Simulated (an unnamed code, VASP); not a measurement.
# The cost of calculations on Cu4

The system is a slab of composition Cu4. A run at the r²SCAN level (4 atoms, 12×12×1 k mesh) took 11 min in VASP, with 1 MPI rank on an Intel Xeon 6975P-C (Granite Rapids).

Starting cell: 4 atoms, edges of 2.567, 2.567 and 20.445 Å, angles of 90°. Relaxation of the atoms, run with the unnamed code. Further output: fields on a grid. Settings: plane waves to 420 eV with PAW; a 13×13×1 k mesh; no spin polarisation; PBE. Result: no gap.

Another structure of this composition: 4 atoms, edges of 2.531, 2.531 and 23.195 Å, angles of 90°, 90° and 120°. Single point with forces and stress, computed with VASP 6.6.1. Settings: plane waves to 520 eV with PAW (Cu); a 12×12×1 k mesh; no spin polarisation. r²SCAN took 11 min with 1 MPI rank on an Intel Xeon 6975P-C (Granite Rapids). Result: no gap, largest force 0.083 eV/Å.

The time of r²SCAN includes a first step with PBE, which took 2.1 min. A busy host probably lengthened the run of r²SCAN.

Each step of the r²SCAN run was launched with `mpirun -np 1 vasp_std > vasp.out`.

Each time is the wall time of a single run on a host shared with other jobs, which makes it rough. The unnamed code was a development build of December 2026. Results belong to these settings; their convergence is not shown here.
